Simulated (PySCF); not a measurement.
# Timings for C5H3F3O: KT2 and PBE0

C5H3F3O (SMILES C=CC(=O)C(F)=C(F)F) has 12 atoms, and is taken here as neutral and with spin multiplicity 1. A TDDFT calculation at the PBE0/def2-SVPD level (216 basis functions) took 28 s in PySCF, on 1 thread of an Arm Neoverse V2. Every run below took under a minute.

Neighbour distances: C–F 1.31 to 1.35 Å, C–O 1.21 Å, C–C 1.33 to 1.49 Å, C–H 1.08 Å. TDDFT calculation with polarisability, run with PySCF 2.14.0 (with in-house routines). Settings: def2-SVPD (216 functions); density fitting. PBE0 (6 singlets and 2 triplets) took 28 s on 1 thread of an Arm Neoverse V2. Result: lowest singlet excitation 3.50 eV, HOMO–LUMO gap 5.42 eV.

Neighbour distances: C–F 1.31 to 1.35 Å, C–O 1.21 Å, C–C 1.33 to 1.49 Å, C–H 1.08 Å. NMR calculation, computed with PySCF 2.14.0 (with in-house routines). Settings: pcSseg-1 (168 functions); density fitting; continuum solvent, acetone. KT2 took 12 s on 1 thread of an Arm Neoverse V2. Result: mean C shielding 37.2 ppm, mean H shielding 25.07 ppm, HOMO–LUMO gap 3.44 eV.

Times are wall-clock times, each measured once on a shared host, where other jobs can slow it. Results belong to these settings; their convergence is not shown here.
